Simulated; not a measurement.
# What PBE and CCSDT(Q) cost for N2H2

N2H2 has 4 atoms, and is taken here as neutral and with spin multiplicity 3, which need not be its ground state. A run at the CCSDT(Q)/cc-pVTZ level (88 basis functions) finished in 14 s, on one NVIDIA H100 GPU and 2 threads of an AMD EPYC 7R13 (Zen 3). Every run below took under a minute.

Neighbour distances: N–N 1.20 Å, N–H 1.04 Å. Single points, run with an electronic-structure code. Settings: unrestricted.

| Method | Basis | Energy (hartree) | Correlation energy (hartree) | Wall time | Hardware | Notes |
| --- | --- | --- | --- | --- | --- | --- |
| PBE | cc-pVTZ (88 functions) | −110.47708 | – | 1.0 s | 1 × NVIDIA H100 + 2 threads, AMD EPYC 7R13 (Zen 3) |  |
| r²SCAN | cc-pVTZ (88 functions) | −110.54935 | – | 1.2 s | 1 × NVIDIA H100 + 2 threads, AMD EPYC 7R13 (Zen 3) |  |
| HF | cc-pVTZ (88 functions) | −110.00184 | – | 0.40 s | 1 thread, AMD EPYC 7R13 (Zen 3) |  |
| B3LYP | cc-pVTZ (88 functions) | −110.60909 | – | 1.1 s | 1 × NVIDIA H100 + 2 threads, AMD EPYC 7R13 (Zen 3) |  |
| PBE0 | cc-pVTZ (88 functions) | −110.48234 | – | 1.1 s | 1 × NVIDIA H100 + 2 threads, AMD EPYC 7R13 (Zen 3) |  |
| ωB97M-V | cc-pVTZ (88 functions) | −110.56233 | – | 1.5 s | 1 × NVIDIA H100 + 2 threads, AMD EPYC 7R13 (Zen 3) |  |
| B2PLYP | cc-pVTZ (88 functions) | −110.51898 | – | 1.1 s | 1 × NVIDIA H100 + 2 threads, AMD EPYC 7R13 (Zen 3) | 2 frozen orbitals |
| RPA@PBE | cc-pVTZ (88 functions) | −110.57188 | −0.59351 | 1.3 s | 1 × NVIDIA H100 + 2 threads, AMD EPYC 7R13 (Zen 3) | 2 frozen orbitals |
| CCSD(T) | cc-pVTZ (88 functions) | −110.38982 | −0.38797 | 3.0 s | 1 × NVIDIA H100 + 2 threads, AMD EPYC 7R13 (Zen 3) | 2 frozen orbitals |
| CCSD(T) | def2-QZVPP (174 functions) | −110.42558 | −0.41289 | 11 s | 4 threads, Arm Neoverse V1 | 2 frozen orbitals |
| CCSDT(Q) | cc-pVTZ (88 functions) | −110.39092 | −0.38907 | 14 s | 1 × NVIDIA H100 + 2 threads, AMD EPYC 7R13 (Zen 3) | 2 frozen orbitals |

No ratio to PBE/cc-pVTZ is drawn for the higher levels, because of different hardware or settings or searches for a lower state. CCSDT(Q)/cc-pVTZ lies 1.10 millihartree below CCSD(T)/cc-pVTZ. A busy host probably lengthened the run of CCSD(T)/cc-pVTZ.

The CCSDT(Q)/cc-pVTZ run was launched with `dft run in.yaml --threads 2 --pin off --events-out ev --progress --plain --max-ram 16896MiB --backend cuda --devices 0, --max-vram 18GiB`.

Each time is the wall time of a single run on a shared host, where other jobs can slow it. Other jobs may have used the GPU too. The program was a development build of December 2026, and later builds may differ in speed. Unless noted, its times include a search for a lower state from other starts. The results hold for the settings shown, and need not be converged.
